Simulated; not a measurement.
# What PBE and PBE0 cost for LiBSiH3S

LiBSiH3S has 7 atoms, and is taken here with a charge of −1 and with spin multiplicity 1. A geometry optimisation at the PBE0-D4/def2-TZVPD level (170 basis functions) took 88 s, on 2 threads of an Arm Neoverse V2. Every run below took under five minutes.

Neighbour distances at the start include: B–S 1.96 Å, B–Si 1.86 Å, Li–Si 2.87 Å, Li–B 1.98 Å. Geometry optimisation, run with an electronic-structure code. Settings: def2-TZVPD (170 functions). PBE0-D4 took 88 s on 2 threads of an Arm Neoverse V2. Result: energy −721.57077 hartree.

Neighbour distances at the start include: B–S 1.99 Å, B–Si 2.12 Å, Li–Si 2.62 Å, Li–B 2.34 Å. Geometry optimisation, run with an electronic-structure code. Settings: def2-SVPD (107 functions). PBE-D4 took 31 s on 2 threads of an Arm Neoverse V2. Result: energy −721.24450 hartree.

The PBE0-D4/def2-TZVPD run was launched with `dft run in.yaml --threads 2 --pin off --events-out ev --progress --plain --max-ram 4352MiB`.

Each time is the wall time of a single run on a shared host, where other jobs can slow it. The program was a development build of December 2026, and later builds may differ in speed. Unless noted, its times include a search for a lower state from other starts. The results hold for the settings shown, and need not be converged.
